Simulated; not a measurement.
Timings for CH2FP: PBE, full CI and more

CH2FP (SMILES FC=P) has 5 atoms, and is taken here as neutral and with spin multiplicity 3, which need not be its ground state. A run at the full CI/STO-3G level (21 basis functions) needed 23 s, on 1 thread of an Arm Neoverse V1. Every run below took under five minutes.

Neighbour distances: C–P 1.67 Å, C–F 1.34 Å, P–H 1.40 Å, C–H 1.08 Å. Single points, computed with an electronic-structure code. Settings: STO-3G (21 functions); unrestricted. Hardware for each run: 1 thread of an Arm Neoverse V1.

Method    Energy (hartree)  Correlation energy (hartree)  Wall time  Notes
PBE       −474.22662        –                             2.0 s
SVWN5     −472.22655        –                             1.1 s
r²SCAN    −474.48815        –                             4.8 s
HF        −473.39397        –                             0.16 s
B3LYP     −474.54418        –                             2.1 s
HSE06     −474.29508        –                             2.6 s
PBE0      −474.30745        –                             2.0 s
B2PLYP    −474.22481        –                             2.4 s      7 frozen orbitals
MP2       −473.46724        −0.07328                      0.16 s     7 frozen orbitals
RPA@PBE   −473.56394        −0.19569                      2.2 s      7 frozen orbitals
CCSD(T)   −473.49909        −0.10512                      0.32 s     7 frozen orbitals
CCSDT     −473.49975        −0.10579                      1.4 s      7 frozen orbitals
CCSDT(Q)  −473.49976        −0.10579                      1.9 s      7 frozen orbitals
CCSDTQ    −473.49974        −0.10577                      1.8 min    7 frozen orbitals
full CI   −473.49972        –                             23 s       7 frozen orbitals

No ratio to PBE is drawn for the higher levels, because of different settings or searches for a lower state. CCSDTQ lies 0.65 millihartree below CCSD(T).

The full CI run was launched with:
    dft run run.yaml --threads 1 --pin off --max-ram 2610MiB --events-out events.jsonl --progress --plain --runs-dir runs

Each time is the wall time of a single run on a host shared with other jobs, which makes it rough. The times of the program are those of a development build of December 2026. Unless noted, its times include a search for a lower state from other starts. The results hold for the settings shown, and need not be converged.
